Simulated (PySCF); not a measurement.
# C2H5F5SSi2 at 2 levels of theory: results, times and hardware

C2H5F5SSi2 (SMILES FC(F)(F)C(F)(F)[SiH2]S[SiH3]) has 15 atoms, and is taken here as neutral and with spin multiplicity 1. An NMR calculation at the PBE0/pcSseg-1 level (216 basis functions) took 75 s in PySCF, on 1 thread of an Arm Neoverse N1.

Neighbour distances include: Si–S 2.13 to 2.17 Å, Si–C 1.94 Å, C–F 1.32 to 1.36 Å, C–C 1.53 Å. NMR calculations, computed with PySCF 2.14.0 (with in-house routines). Settings: pcSseg-1 (216 functions); density fitting. Each run used 1 thread of an Arm Neoverse N1.

| Method | Mean C shielding (ppm) | Mean H shielding (ppm) | HOMO–LUMO gap (eV) | Wall time | Notes |
| --- | --- | --- | --- | --- | --- |
| PBE0 | 60.9 | 26.35 | 7.39 | 75 s | continuum solvent, chloroform |
| ωB97X-D | 61.4 | 26.61 | 10.88 | 1.7 min |  |

No ratio is drawn from the two times, since the runs differ in settings.

Each time is the wall time of a single run on a shared host, where other jobs can slow it. The results hold for the settings shown, and need not be converged.
